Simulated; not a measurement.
# Timings for Ga4Al4: PBE, PBE-QIDH and more

Ga4Al4 has 8 atoms, and is taken here with a charge of −1 and with spin multiplicity 2. A run at the PBE-QIDH/def2-SVP level (200 basis functions) needed 49 s, on 4 threads of an Arm Neoverse V2, building on an earlier run.

Neighbour distances: Ga–Ga 2.51 to 2.95 Å, Ga–Al 2.50 to 2.91 Å, Al–Al 2.53 to 2.78 Å. Single points, computed with an electronic-structure code. Settings: def2-SVP (200 functions); unrestricted; no search from other starts. Each run used 4 threads of an Arm Neoverse V2.
- PBE-D4 (started from an earlier run): 25 s; energy −8666.36859 hartree
- PBE0-D4: 38 s; energy −8666.58259 hartree
- PBE-QIDH (56 frozen orbitals; started from an earlier run): 49 s; energy −8664.80412 hartree

No ratio to PBE-D4 is drawn for PBE0-D4 or PBE-QIDH, because of different settings or a start from an earlier run. ⟨S²⟩ of the unrestricted determinant reaches 0.99, against 0.75 for a pure spin state.

The PBE-QIDH run was launched with `dft run in.yaml --threads 4 --pin off --events-out ev --progress --plain --max-ram 4787MiB`.

Times are wall-clock times, each measured once on a shared host, where other jobs can slow it. The times of the program are those of a development build of December 2026. Results belong to these settings; their convergence is not shown here.
